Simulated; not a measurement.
# Timings for Mg3H2O4: PBE and r²SCAN

The system is a crystal of composition Mg3H2O4. A run at the r²SCAN level (18 atoms, 8×8×1 k mesh) finished in 17 s, on 1 thread of an Arm Neoverse V2. Every run below took under a minute.

Cell: 18 atoms, space group P-3m1, edges of 3.030, 3.030 and 19.202 Å, angles of 90°, 90° and 120°, 8.48 Å³ per atom. Single points with forces, stress, populations and field gradients, computed with an electronic-structure code. Settings: an 8×8×1 k mesh; no spin polarisation. Each run used 1 thread of an Arm Neoverse V2.
- PBE (plane waves to 420 eV with PAW): 8.1 s; gap 4.28 eV, pressure 4.5 GPa, largest force 0.001 eV/Å
- r²SCAN (plane waves to 500 eV with PAW): 17 s; gap 5.00 eV, pressure −0.6 GPa, largest force 0.434 eV/Å

No cost ratio is given, since the runs differ in settings.

The r²SCAN run was launched with `dft run input.yaml --threads 1 --pin off --max-ram 2560MiB --backend cpu --events-out ev --progress --plain --runs-dir out`.

Each time is the wall time of a single run on a host shared with other jobs, which makes it rough. The program was a development build of December 2026, and later builds may differ in speed. Gaps are read on the k mesh, which can miss the band edges. The results hold for the settings shown, and need not be converged.
